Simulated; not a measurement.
# Ga10P11H28: results and run times by method

Ga10P11H28 has 49 atoms, and is taken here with a charge of +2 and with spin multiplicity 2. A run at the B3LYP-D4/def2-SVP level (658 basis functions) took 13 s, on one NVIDIA H100 GPU and 4 threads of an AMD EPYC 7R13 (Zen 3), building on an earlier run. Every run below took under a minute.

Neighbour distances: Ga–P 2.34 to 2.49 Å, Ga–H 1.56 to 1.59 Å, P–H 1.43 Å. Single points, computed with an electronic-structure code. Settings: def2-SVP (658 functions); unrestricted; no search from other starts; density fitting. Hardware for each run: one NVIDIA H100 GPU and 4 threads of an AMD EPYC 7R13 (Zen 3).

| Method | Energy (hartree) | Wall time | Notes |
| --- | --- | --- | --- |
| PBE-D4 | −23011.97945 | 11 s | started from an earlier run |
| B3LYP-D4 | −23017.41870 | 13 s | started from an earlier run |
| PBE0-D4 | −23012.74088 | 16 s |  |

No ratio to PBE-D4 is drawn for B3LYP-D4 or PBE0-D4, because of different settings or a start from an earlier run.

The B3LYP-D4 run was launched with `dft run in.yaml --threads 4 --pin off --events-out ev --progress --plain --max-ram 46080MiB --backend cuda --devices 0, --max-vram 37GiB`.

Times are wall-clock times, each measured once on a host shared with other jobs, which makes it rough. Other jobs may have used the GPU too. The program was a development build of December 2026, and later builds may differ in speed. The results hold for the settings shown, and need not be converged.
